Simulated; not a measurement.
# CH6FNSi2: results and run times by method

CH6FNSi2 (SMILES FC1([SiH3])N[SiH2]1) has 11 atoms, and is taken here as neutral and with spin multiplicity 1. A run at the CCSD(T)/def2-TZVPP level (261 basis functions) finished in 3.0 min, on 4 threads of an Arm Neoverse V1. Every run below took under five minutes.

Neighbour distances include: Si–N 1.70 Å, Si–C 1.86 to 1.88 Å, C–F 1.40 Å, C–N 1.43 Å. Single points, run with an electronic-structure code. Each one ran with 4 threads of an Arm Neoverse V1.

| Method | Basis | Energy (hartree) | Correlation energy (hartree) | HOMO–LUMO gap (eV) | Dipole (D) | Wall time | Notes |
| --- | --- | --- | --- | --- | --- | --- | --- |
| PBE-D4 | def2-TZVPP (261 functions) | −774.84330 | – | 4.78 | 2.21 | 2.8 s | also forces |
| r²SCAN-D4 | def2-TZVPP (261 functions) | −775.20265 | – | 5.28 | 2.31 | 6.0 s | also forces |
| B3LYP-D4 | def2-TZVPP (261 functions) | −775.40943 | – | 6.41 | 2.43 | 6.0 s | also forces |
| PBE0-D4 | def2-TZVPP (261 functions) | −774.90394 | – | 6.85 | – | 4.2 s |  |
| ωB97X-V | def2-TZVPP (261 functions) | −775.19624 | – | 11.13 | – | 9.5 s |  |
| B2PLYP | def2-TZVPP (261 functions) | −774.97182 | – | – | – | 7.0 s | 13 frozen orbitals |
| MP2 | def2-QZVPP (491 functions) | −774.12487 | −0.93517 | – | – | 29 s | 13 frozen orbitals |
| CCSD(T) | def2-TZVPP (261 functions) | −774.10863 | −0.94607 | – | – | 3.0 min | 13 frozen orbitals |

At the same numerical settings on the same kind of machine, r²SCAN-D4/def2-TZVPP took about 2.1 times as long as PBE-D4/def2-TZVPP, and B3LYP-D4/def2-TZVPP about 2.1 times. No ratio to PBE-D4/def2-TZVPP is drawn for the other higher levels, since the runs differ in settings.

The CCSD(T)/def2-TZVPP run was launched with `dft run in.yaml --threads 4 --pin off --events-out ev --progress --plain --max-ram 10444MiB`.

Each time is the wall time of a single run on a host shared with other jobs, which makes it rough. The program was a development build of December 2026, and later builds may differ in speed. Unless noted, its times include a search for a lower state from other starts. The results hold for the settings shown, and need not be converged.
